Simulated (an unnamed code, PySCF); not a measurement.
C4H2FO2 at 3 levels of theory: results, times and hardware

C4H2FO2 (SMILES C#CC(F)C(=O)[O-]) has 9 atoms, and is taken here with a charge of −1 and with spin multiplicity 1. A TDDFT calculation at the PBE0/def2-SVPD level (165 basis functions) finished in PySCF, on 1 thread of an Arm Neoverse V1.

Neighbour distances: C–F 1.40 Å, C–O 1.22 to 1.23 Å, C–C 1.20 to 1.65 Å, C–H 1.05 to 1.10 Å. Single points, run with the unnamed code. Each one ran with 4 threads of an Arm Neoverse V2.

Method     Basis                      Energy (hartree)  Wall time  Notes
r²SCAN-D4  def2-SVPD (165 functions)  −403.42500        1.7 s      no search from other starts
HF         STO-3G (37 functions)      −396.22974        0.10 s

No ratio is drawn from the two times, since the runs differ in settings.

Neighbour distances: C–F 1.40 Å, C–O 1.22 to 1.23 Å, C–C 1.20 to 1.65 Å, C–H 1.05 to 1.10 Å. TDDFT calculation with polarisability, run with PySCF 2.14.0 (with in-house routines). Settings: def2-SVPD (165 functions); density fitting; PBE0 (6 singlets and 2 triplets) on 1 thread of an Arm Neoverse V1. Result: lowest singlet excitation 4.64 eV, HOMO–LUMO gap 5.96 eV.

The r²SCAN-D4/def2-SVPD run was launched with:
    dft run input.yaml --threads 4 --pin off --max-ram 7830MiB --events-out events.jsonl --progress --plain --runs-dir runs

Times are wall-clock times, each measured once on a shared host, where other jobs can slow it. The unnamed code was a development build of December 2026, and later builds may differ in speed. Unless noted, its times include a search for a lower state from other starts. The results hold for the settings shown, and need not be converged.
